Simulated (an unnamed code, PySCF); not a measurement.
# The cost of calculations on HfHOBr3

HfHOBr3 (SMILES [OH][Hf]([Br])([Br])[Br]) has 6 atoms, and is taken here as neutral and with spin multiplicity 1.

Neighbour distances: Hf–Br 2.49 Å, Hf–O 1.88 Å, O–H 0.95 Å. Single points, run with the unnamed code. Settings: core potential. Hardware for each run: 4 threads of an AMD EPYC 9R45 (Zen 5).

| Method | Basis | Energy (hartree) | Correlation energy (hartree) | HOMO–LUMO gap (eV) | Dipole (D) | Wall time | Notes |
| --- | --- | --- | --- | --- | --- | --- | --- |
| LDA | def2-TZVPP (245 functions) | −7835.34947 | – | 4.75 | – | 0.75 s |  |
| BLYP-D4 | def2-TZVPP (245 functions) | −7846.72464 | – | 4.78 | – | 1.4 s |  |
| B97M-V | def2-TZVPP (245 functions) | −7845.26867 | – | 5.44 | – | 4.8 s |  |
| r²SCAN-D4 | def2-TZVPP (245 functions) | −7846.61945 | – | 5.33 | 2.83 | 3.0 s | also forces |
| CAM-B3LYP-D4 | def2-TZVPP (245 functions) | −7846.98609 | – | 9.16 | – | 2.6 s |  |
| HSE06-D4 | def2-TZVPP (245 functions) | −7845.69887 | – | 6.07 | – | 2.4 s |  |
| PBE0-D4 | def2-TZVPP (245 functions) | −7845.68993 | – | 6.84 | – | 2.2 s |  |
| B2PLYP | def2-TZVPP (245 functions) | −7845.37454 | – | – | – | 3.8 s | 28 frozen orbitals |
| MP2 | def2-TZVPP (245 functions) | −7841.92643 | −1.37819 | – | – | 2.5 s | 28 frozen orbitals |
| RPA@PBE | def2-TZVPP (245 functions) | −7842.48701 | −2.02513 | – | – | 3.4 s | 28 frozen orbitals |
| CCSD(T) | def2-SVP (147 functions) | −7840.61046 | −1.12462 | – | – | 16 s | 28 frozen orbitals |

On like hardware and at like settings, B2PLYP/def2-TZVPP took about 2.6 times as long as BLYP-D4/def2-TZVPP, MP2/def2-TZVPP about 1.7 times and RPA@PBE/def2-TZVPP about 2.3 times. No ratio to BLYP-D4/def2-TZVPP is drawn for r²SCAN-D4/def2-TZVPP or CCSD(T)/def2-SVP, since the runs differ in settings.

Neighbour distances: Hf–Br 2.49 Å, Hf–O 1.88 Å, O–H 0.95 Å. Single points, computed with PySCF 2.14.0. Settings: density fitting; core potential. Each run used 2 threads of an Intel Xeon 6975P-C (Granite Rapids).

| Method | Basis | Energy (hartree) | Correlation energy (hartree) | HOMO–LUMO gap (eV) | Dipole (D) | Notes |
| --- | --- | --- | --- | --- | --- | --- |
| PBE-D4 | def2-TZVPP (245 functions) | −7845.45615 | – | 4.83 | 2.76 |  |
| r²SCAN-D4 | def2-TZVPP (245 functions) | −7846.61916 | – | 5.33 | 2.83 |  |
| PBE0-D4 | def2-TZVPP (245 functions) | −7845.69007 | – | 6.84 | 2.79 |  |
| PBE-QIDH | def2-TZVPP (245 functions) | −7844.54899 | – | – | – | 43 frozen orbitals |
| MP2 | def2-TZVPP (245 functions) | −7841.58279 | −1.03471 | – | – | 43 frozen orbitals |
| CCSD(T) | def2-TZVP (221 functions) | −7841.61429 | −1.07194 | – | – | 43 frozen orbitals |

The CCSD(T)/def2-TZVP run was launched with `python input.py`.

Each time is the wall time of a single run on a shared host, where other jobs can slow it. The times of the unnamed code are those of a development build of December 2026. Unless noted, its times include a search for a lower state from other starts. The results hold for the settings shown, and need not be converged.
